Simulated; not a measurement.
# Timings for C6H5NOS: r²SCAN, CCSD(T) and more

C6H5NOS (SMILES C=Cc1cnc(C=O)s1) has 14 atoms, and is taken here as neutral and with spin multiplicity 1. A run at the CCSD(T)/def2-SVP level (155 basis functions) needed 2.3 min, on 2 threads of an Intel Xeon at 2.5 GHz (Skylake/Cascade Lake). Every run below took under five minutes.

Neighbour distances include: C–S 1.74 to 1.76 Å, C–O 1.22 Å, C–N 1.32 to 1.35 Å, C–C 1.35 to 1.47 Å. Single points, run with an electronic-structure code. Each one ran with 2 threads of an Intel Xeon at 2.5 GHz (Skylake/Cascade Lake).

| Method | Basis | Energy (hartree) | Correlation energy (hartree) | Wall time | Notes |
| --- | --- | --- | --- | --- | --- |
| MP2 | def2-TZVPP (360 functions) | −758.60623 | −1.54829 | 65 s | 13 frozen orbitals |
| CCSD(T) | def2-SVP (155 functions) | −757.86688 | −1.35734 | 2.3 min | 13 frozen orbitals |

No cost ratio is given, since the runs differ in settings.

Another geometry was used too. Neighbour distances include: C–S 1.73 to 1.75 Å, C–O 1.21 Å, C–N 1.30 to 1.33 Å, C–C 1.33 to 1.45 Å. Single point, run with an electronic-structure code. Settings: def2-SVP (155 functions); no search from other starts. r²SCAN-D4 took 6.9 s on 2 threads of an Intel Xeon at 2.5 GHz (Skylake/Cascade Lake). Result: energy −759.16512 hartree, HOMO–LUMO gap 2.96 eV.

The CCSD(T)/def2-SVP run was launched with `dft run input.yaml --threads 2 --pin off --max-ram 5220MiB --events-out events.jsonl --progress --plain --runs-dir runs`.

Times are wall-clock times, each measured once on a host shared with other jobs, which makes it rough. The times of the program are those of a development build of December 2026. Unless noted, its times include a search for a lower state from other starts. Results belong to these settings; their convergence is not shown here.
